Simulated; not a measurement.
# C4H7FO3Ti: results and run times by method

C4H7FO3Ti (SMILES [CH3][Ti-]1([OH])([F])[O]C=CC=[O+]1) has 16 atoms, and is taken here as neutral and with spin multiplicity 1. A run at the CCSD(T)/def2-TZVPP level (410 basis functions) finished in 26 s, on one NVIDIA H100 GPU and 4 threads of an AMD EPYC 7R13 (Zen 3). Every run below took under a minute.

Neighbour distances include: Ti–F 1.78 Å, Ti–O 1.79 to 2.05 Å, Ti–C 2.07 Å, C–O 1.26 to 1.27 Å. Single points, computed with an electronic-structure code. Each one ran with one NVIDIA H100 GPU and 4 threads of an AMD EPYC 7R13 (Zen 3).

| Method | Basis | Energy (hartree) | Correlation energy (hartree) | HOMO–LUMO gap (eV) | Dipole (D) | Wall time | Notes |
| --- | --- | --- | --- | --- | --- | --- | --- |
| LDA | def2-TZVPP (410 functions) | −1326.32333 | – | 2.82 | – | 7.5 s |  |
| revPBE-D4 | def2-TZVPP (410 functions) | −1331.81904 | – | 2.99 | – | 9.0 s |  |
| B97M-V | def2-TZVPP (410 functions) | −1331.71305 | – | 3.52 | – | 9.0 s |  |
| r²SCAN-D4 | def2-TZVPP (410 functions) | −1331.76483 | – | 3.35 | 3.34 | 7.0 s | also forces |
| HSE06-D4 | def2-TZVPP (410 functions) | −1331.26240 | – | 4.48 | – | 9.1 s |  |
| PBE0-D4 | def2-TZVPP (410 functions) | −1331.29438 | – | 5.26 | – | 7.5 s |  |
| ωB97X-V | def2-TZVPP (410 functions) | −1331.72549 | – | 9.75 | – | 9.1 s |  |
| B2PLYP | def2-TZVPP (410 functions) | −1331.51682 | – | – | – | 7.5 s | 13 frozen orbitals |
| MP2 | def2-QZVPP (759 functions) | −1330.58300 | −2.19143 | – | – | 13 s | 13 frozen orbitals |
| RPA@PBE | def2-TZVPP (410 functions) | −1331.35516 | −3.17275 | – | – | 19 s | 13 frozen orbitals |
| CCSD(T) | def2-TZVPP (410 functions) | −1330.51012 | −2.15500 | – | – | 26 s | 13 frozen orbitals |

No ratio to LDA/def2-TZVPP is drawn for the higher levels, because of different settings or a GPU on a shared host. A busy host probably lengthened several of these runs.

The CCSD(T)/def2-TZVPP run was launched with `dft run in.yaml --threads 4 --pin off --events-out ev --progress --plain --max-ram 66560MiB --backend cuda --devices 0, --max-vram 37GiB`.

Each time is the wall time of a single run on a shared host, where other jobs can slow it. Other jobs may have used the GPU too. The program was a development build of December 2026, and later builds may differ in speed. Unless noted, its times include a search for a lower state from other starts. Results belong to these settings; their convergence is not shown here.
